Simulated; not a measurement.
C4Ga: results and run times by method

C4Ga has 5 atoms, and is taken here with a charge of −1 and with spin multiplicity 1. A run at the CCSD(T)/def2-TZVPPD level (202 basis functions) needed 25 s, on 4 threads of an AMD EPYC 9R45 (Zen 5), building on an earlier run. Every run below took under a minute.

Neighbour distances: Ga–C 1.91 Å, C–C 1.26 to 1.35 Å. Single points, run with an electronic-structure code. Settings: no search from other starts. Hardware for each run: 4 threads of an AMD EPYC 9R45 (Zen 5).

Method     Basis                        Energy (hartree)  Correlation energy (hartree)  HOMO–LUMO gap (eV)  Wall time  Notes
LDA        def2-TZVPD (202 functions)   −2072.80443       –                             2.46                0.60 s     started from an earlier run
PBE-D4     def2-TZVPD (202 functions)   −2076.75462       –                             2.46                0.85 s     started from an earlier run
r²SCAN-D4  def2-TZVPD (202 functions)   −2077.12558       –                             2.70                1.4 s      started from an earlier run
HF         6-31G (63 functions)         −2074.21214       –                             7.89                0.25 s
B3LYP-D4   6-31G (63 functions)         −2076.84708       –                             3.43                0.45 s
PBE0-D4    def2-TZVPD (202 functions)   −2076.78176       –                             3.88                2.1 s      started from an earlier run; also forces
B2PLYP     def2-TZVPD (202 functions)   −2076.74002       –                             –                   4.4 s      13 frozen orbitals; started from an earlier run
MP2        def2-TZVPD (202 functions)   −2075.44998       −0.80373                      –                   1.8 s      13 frozen orbitals; started from an earlier run
RPA@PBE    def2-TZVPD (202 functions)   −2075.81512       −1.23614                      –                   3.0 s      13 frozen orbitals; started from an earlier run
CCSD(T)    def2-TZVPPD (202 functions)  −2075.49558       −0.84933                      –                   25 s       13 frozen orbitals; started from an earlier run

No ratio to PBE-D4/def2-TZVPD is drawn for the higher levels, because of different settings or a start from an earlier run.

The CCSD(T)/def2-TZVPPD run was launched with:
    dft run in.yaml --threads 4 --pin off --events-out ev --progress --plain --max-ram 4787MiB

Each time is the wall time of a single run on a host shared with other jobs, which makes it rough. The times of the program are those of a development build of December 2026. Results belong to these settings; their convergence is not shown here.
